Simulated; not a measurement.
# How long does MP2 take for ErN6H18?

ErN6H18 has 25 atoms, and is taken here with a charge of +3 and with spin multiplicity 4, which need not be its ground state. A run at the MP2/def2-SVP level (255 basis functions) needed 2.5 min, on 4 threads of an Intel Xeon at 2.5 GHz, building on an earlier run. Every run below took under ten minutes.

Neighbour distances: Er–N 2.48 Å, N–H 1.04 Å. Single points, computed with an electronic-structure code. Settings: unrestricted; no search from other starts; core potential; started from an earlier run. Each run used 4 threads of an Intel Xeon at 2.5 GHz.

| Method | Basis | Energy (hartree) | Correlation energy (hartree) | Wall time | Notes |
| --- | --- | --- | --- | --- | --- |
| PBE-D4 | def2-SVP (255 functions) | −1353.51345 | – | 72 s |  |
| r²SCAN-D4 | def2-TZVP (390 functions) | −1353.66500 | – | 5.6 min | also forces |
| HSE06-D4 | def2-TZVP (390 functions) | −1353.71097 | – | 5.5 min |  |
| PBE0-D4 | def2-SVP (255 functions) | −1353.31527 | – | 4.1 min |  |
| MP2 | def2-SVP (255 functions) | −1350.90188 | −2.18184 | 2.5 min | 10 frozen orbitals |

No ratio to PBE-D4/def2-SVP is drawn for the higher levels, because of different settings or a start from an earlier run.

The MP2/def2-SVP run was launched with `dft run in.yaml --threads 4 --pin off --events-out ev --progress --plain --max-ram 6963MiB`.

Each time is the wall time of a single run on a host shared with other jobs, which makes it rough. The times of the program are those of a development build of December 2026. The results hold for the settings shown, and need not be converged.
